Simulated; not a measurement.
CH4AlBrSe at 11 levels of theory: results, times and hardware

CH4AlBrSe (SMILES C[Se][AlH][Br]) has 8 atoms, and is taken here as neutral and with spin multiplicity 1. A run at the CCSD(T)/def2-TZVPP level (225 basis functions) took 2.9 min, on 4 threads of an Arm Neoverse V2. Every run below took under five minutes.

Neighbour distances include: Al–Br 2.26 Å, Al–Se 2.29 Å, C–Se 1.96 Å, Al–H 1.57 Å. Single points, run with an electronic-structure code. Hardware for each run: 4 threads of an Arm Neoverse V2.

Method     Basis                       Energy (hartree)  Correlation energy (hartree)  HOMO–LUMO gap (eV)  Dipole (D)  Wall time  Notes
BLYP-D4    def2-TZVPP (225 functions)  −5258.83217       –                             4.01                –           2.2 s
revPBE-D4  def2-TZVPP (225 functions)  −5258.31148       –                             4.09                –           2.2 s
B97M-V     def2-TZVPP (225 functions)  −5257.82529       –                             4.54                –           11 s
r²SCAN-D4  def2-TZVPP (225 functions)  −5258.70587       –                             4.56                1.11        5.5 s      also forces
HSE06-D4   def2-TZVPP (225 functions)  −5258.04037       –                             5.08                –           4.1 s
PBE0-D4    def2-TZVPP (225 functions)  −5258.04172       –                             5.84                –           4.0 s
ωB97X-V    def2-TZVPP (225 functions)  −5258.27309       –                             9.96                –           9.5 s
B2PLYP     def2-TZVPP (225 functions)  −5257.86377       –                             –                   –           6.0 s      24 frozen orbitals
MP2        def2-QZVPP (425 functions)  −5256.05556       −1.43786                      –                   –           22 s       24 frozen orbitals
RPA@PBE    def2-TZVPP (225 functions)  −5255.71898       −1.26368                      –                   –           4.7 s      24 frozen orbitals
CCSD(T)    def2-TZVPP (225 functions)  −5255.37226       −0.85980                      –                   –           2.9 min    24 frozen orbitals

At the same numerical settings on the same kind of machine, B2PLYP/def2-TZVPP took about 2.8 times as long as BLYP-D4/def2-TZVPP, RPA@PBE/def2-TZVPP about 2.2 times and CCSD(T)/def2-TZVPP about 80 times. No ratio to BLYP-D4/def2-TZVPP is drawn for r²SCAN-D4/def2-TZVPP or MP2/def2-QZVPP, since the runs differ in settings.

The CCSD(T)/def2-TZVPP run was launched with:
    dft run in.yaml --threads 4 --pin off --events-out ev --progress --plain --max-ram 10444MiB

Each time is the wall time of a single run on a shared host, where other jobs can slow it. The times of the program are those of a development build of December 2026. Unless noted, its times include a search for a lower state from other starts. The results hold for the settings shown, and need not be converged.
